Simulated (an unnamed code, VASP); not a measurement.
# The cost of calculations on CaHg2S3

The system is a crystal of composition CaHg2S3. A relaxation of cell and atoms at the r²SCAN+rVV10 level (6 atoms, 6×6×6 k mesh) took 47 min in VASP, with 1 MPI rank on an AMD EPYC (Zen 5).

Starting cell: 6 atoms, space group P6/mmm, edges of 6.657, 6.657 and 3.676 Å, angles of 90°, 90° and 120°, 23.51 Å³ per atom. Relaxation of cell and atoms, computed with VASP 6.6.1. Settings: plane waves to 550 eV with PAW (Ca_sv, Hg, S); a 6×6×6 k mesh; no spin polarisation. r²SCAN+rVV10 took 47 min with 1 MPI rank on an AMD EPYC (Zen 5). Result: relaxed volume 24.26 Å³/atom, no gap.

The time of r²SCAN+rVV10 includes a first relaxation with PBE, which took 4.2 min.

Starting cell: 6 atoms, edges of 6.655, 6.633 and 3.672 Å, angles of 89.5°, 90.1° and 120.9°, 23.19 Å³ per atom. Relaxation of cell and atoms, computed with the unnamed code. Further output: fields on a grid. Settings: plane waves to 420 eV with PAW; a 6×6×6 k mesh; no spin polarisation; PBEsol. Result: relaxed volume 24.06 Å³/atom, gap 0.72 eV.

Each step of the r²SCAN+rVV10 run was launched with `mpirun -np 1 vasp_std > vasp.out`.

Times are wall-clock times, each measured once on a host shared with other jobs, which makes it rough. Gaps are read on the k mesh, which can miss the band edges. The results hold for the settings shown, and need not be converged.
